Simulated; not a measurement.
# C3H12GeSi at 8 levels of theory: results, times and hardware

C3H12GeSi has 17 atoms, and is taken here as neutral and with spin multiplicity 1. A run at the CCSD(T)/def2-SVP level (152 basis functions) needed 31 s, on 4 threads of an Arm Neoverse V1, building on an earlier run. Every run below took under a minute.

Neighbour distances: Ge–Si 2.39 Å, Ge–C 1.96 Å, Si–H 1.50 Å, C–H 1.10 Å. Single points, computed with an electronic-structure code. Settings: no search from other starts; started from an earlier run. Each one ran with 4 threads of an Arm Neoverse V1.

| Method | Basis | Energy (hartree) | Correlation energy (hartree) | HOMO–LUMO gap (eV) | Dipole (D) | Wall time | Notes |
| --- | --- | --- | --- | --- | --- | --- | --- |
| PBE-D4 | def2-TZVP (250 functions) | −2487.46919 | – | 6.25 | 1.12 | 3.5 s | also forces |
| r²SCAN-D4 | def2-TZVP (250 functions) | −2487.99706 | – | 6.79 | – | 6.0 s |  |
| HF | def2-TZVP (250 functions) | −2484.96000 | – | 13.25 | – | 3.0 s |  |
| HSE06-D4 | def2-TZVP (250 functions) | −2487.56698 | – | 7.38 | – | 4.8 s |  |
| LC-ωPBE | def2-TZVP (250 functions) | −2487.67893 | – | 12.79 | – | 3.9 s |  |
| PBE0-D4 | def2-TZVP (250 functions) | −2487.58230 | – | 8.15 | – | 5.5 s |  |
| MP2 | def2-TZVP (250 functions) | −2485.86046 | −0.90044 | – | – | 4.3 s | 17 frozen orbitals |
| CCSD(T) | def2-SVP (152 functions) | −2485.33950 | −0.87454 | – | – | 31 s | 17 frozen orbitals |

No ratio to PBE-D4/def2-TZVP is drawn for the higher levels, since the runs differ in settings.

The CCSD(T)/def2-SVP run was launched with `dft run in.yaml --threads 4 --pin off --events-out ev --progress --plain --max-ram 4787MiB`.

Times are wall-clock times, each measured once on a shared host, where other jobs can slow it. The times of the program are those of a development build of December 2026. The results hold for the settings shown, and need not be converged.
